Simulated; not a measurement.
# The cost of calculations on H3S3O

H3S3O (SMILES O[SH]([S-])S) has 7 atoms, and is taken here with a charge of −1 and with spin multiplicity 1. A run at the r²SCAN-D4/def2-SVPD level (128 basis functions) took 2.9 s, on 2 threads of an Arm Neoverse V1.

Neighbour distances: S–S 1.95 to 2.15 Å, S–O 1.89 Å, S–H 1.33 to 1.58 Å, O–H 0.96 Å. Single points, computed with an electronic-structure code. Hardware for each run: 2 threads of an Arm Neoverse V1.
- r²SCAN-D4 (def2-SVPD, 128 functions; no search from other starts): 2.9 s; energy −1271.05690 hartree
- HF (STO-3G, 35 functions): 0.12 s; energy −1254.68782 hartree

No cost ratio is given, since the runs differ in settings.

The r²SCAN-D4/def2-SVPD run was launched with `dft run input.yaml --threads 2 --pin off --max-ram 4350MiB --events-out events.jsonl --progress --plain --runs-dir runs`.

Each time is the wall time of a single run on a host shared with other jobs, which makes it rough. The program was a development build of December 2026, and later builds may differ in speed. Unless noted, its times include a search for a lower state from other starts. Results belong to these settings; their convergence is not shown here.
